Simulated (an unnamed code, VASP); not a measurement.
# The cost of calculations on CsAg5TeSe2

The system is a crystal of composition CsAg5TeSe2. A run at the PBE0 level (9 atoms, 3×3×1 k mesh) took 5.5 min in VASP, with 1 MPI rank on an Intel Xeon 6975P-C (Granite Rapids).

Cell: 9 atoms, space group P4/mmm, edges of 4.426, 4.426 and 11.534 Å, angles of 90°, 25.10 Å³ per atom. Single points with forces and stress, run with VASP 6.6.1. Settings: no spin polarisation.

| Method | Basis | k mesh | Gap (eV) | Pressure (GPa) | Largest force (eV/Å) | Wall time | Hardware | Notes |
| --- | --- | --- | --- | --- | --- | --- | --- | --- |
| PBE | PAW (Ag, Cs_sv, Se, Te), 500 eV | 6×6×3 | none | 0.7 | 0.435 | 3.8 min | 1 MPI rank, Intel Xeon Platinum 8481C (Sapphire Rapids) | also fields on a grid |
| PBE0 | PAW (Ag, Cs_sv, Se, Te), 400 eV | 3×3×1 | 0.87 | −0.1 | 0.277 | 5.5 min | 1 MPI rank, Intel Xeon 6975P-C (Granite Rapids) | PRECFOCK = Fast |

No cost ratio is given, since the runs differ in hardware and settings. The time of PBE0 includes a first step with PBE, which took 17 s. A busy host probably lengthened the run of PBE0.

Starting cell: 9 atoms, space group P4/mmm, edges of 4.327, 4.327 and 11.277 Å, angles of 90°, 23.46 Å³ per atom. Relaxation of the atoms, computed with the unnamed code. Further output: DOS, populations and fields on a grid. Settings: plane waves to 500 eV with PAW; a 6×6×4 k mesh; no spin polarisation; started from an earlier run. r²SCAN result: no gap.

Each step of the PBE0 run was launched with `mpirun -np 1 vasp_std > vasp.out`.

Each time is the wall time of a single run on a shared host, where other jobs can slow it. The unnamed code was a development build of December 2026. Gaps are read on the k mesh, which can miss the band edges. The results hold for the settings shown, and need not be converged.
